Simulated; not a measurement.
CH2MgOSi: results and run times by method

CH2MgOSi (SMILES C1[O+]2[Mg][Si-]12) has 6 atoms, and is taken here as neutral and with spin multiplicity 1. A run at the r²SCAN-D4/def2-SVP level (74 basis functions) took 1.4 s, on 2 threads of an Arm Neoverse V1. Every run below took under ten seconds.

Neighbour distances include: Mg–Si 2.43 Å, Si–O 1.75 Å, Si–C 1.89 Å, Mg–O 2.36 Å. Single points, computed with an electronic-structure code. Each one ran with 2 threads of an Arm Neoverse V1.

Method     Basis                    Energy (hartree)  Wall time  Notes
r²SCAN-D4  def2-SVP (74 functions)  −603.66976        1.4 s      no search from other starts
HF         STO-3G (30 functions)    −594.99347        0.12 s

No cost ratio is given, since the runs differ in settings.

The r²SCAN-D4/def2-SVP run was launched with:
    dft run input.yaml --threads 2 --pin off --max-ram 4350MiB --events-out events.jsonl --progress --plain --runs-dir runs

Each time is the wall time of a single run on a shared host, where other jobs can slow it. The program was a development build of December 2026, and later builds may differ in speed. Unless noted, its times include a search for a lower state from other starts. Results belong to these settings; their convergence is not shown here.
